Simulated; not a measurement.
# Mo3H3Se9 at 8 levels of theory: results, times and hardware

Mo3H3Se9 has 15 atoms, and is taken here as neutral and with spin multiplicity 2. A run at the RPA@PBE/def2-SVP level (396 basis functions) finished in 20 s, on one NVIDIA H100 GPU and 2 threads of an AMD EPYC 7R13 (Zen 3), building on an earlier run. Every run below took under a minute.

Neighbour distances: Mo–Mo 2.70 to 3.03 Å, Mo–Se 2.29 to 2.70 Å, Se–Se 2.38 Å, Se–H 1.49 to 1.50 Å. Single points, run with an electronic-structure code. Settings: unrestricted; no search from other starts; core potential; started from an earlier run. Each one ran with one NVIDIA H100 GPU and 2 threads of an AMD EPYC 7R13 (Zen 3).

| Method | Basis | Energy (hartree) | Correlation energy (hartree) | Dipole (D) | Wall time | Notes |
| --- | --- | --- | --- | --- | --- | --- |
| PBE-D4 | def2-SVP (396 functions) | −21815.25217 | – | – | 11 s |  |
| r²SCAN-D4 | def2-TZVP (570 functions) | −21821.05753 | – | 5.43 | 13 s | density fitting; also forces |
| HF | def2-TZVP (570 functions) | −21803.26200 | – | – | 16 s | density fitting |
| B3LYP-D4 | def2-TZVP (570 functions) | −21821.41238 | – | – | 15 s | density fitting |
| PBE0-D4 | def2-SVP (396 functions) | −21815.73083 | – | – | 17 s |  |
| PBE-QIDH | def2-TZVP (570 functions) | −21815.29188 | – | – | 33 s | 81 frozen orbitals; density fitting |
| MP2 | def2-SVP (396 functions) | −21803.86870 | −3.35450 | – | 22 s | 81 frozen orbitals |
| RPA@PBE | def2-SVP (396 functions) | −21804.99615 | −4.78210 | – | 20 s | 81 frozen orbitals |

No ratio to PBE-D4/def2-SVP is drawn for the higher levels, because of different settings or a start from an earlier run. ⟨S²⟩ of the unrestricted determinant reaches 3.94, against 0.75 for a pure spin state.

The RPA@PBE/def2-SVP run was launched with `dft run in.yaml --threads 2 --pin off --events-out ev --progress --plain --max-ram 32768MiB --backend cuda --devices 0, --max-vram 18GiB`.

Each time is the wall time of a single run on a host shared with other jobs, which makes it rough. Other jobs may have used the GPU too. The times of the program are those of a development build of December 2026. The results hold for the settings shown, and need not be converged.
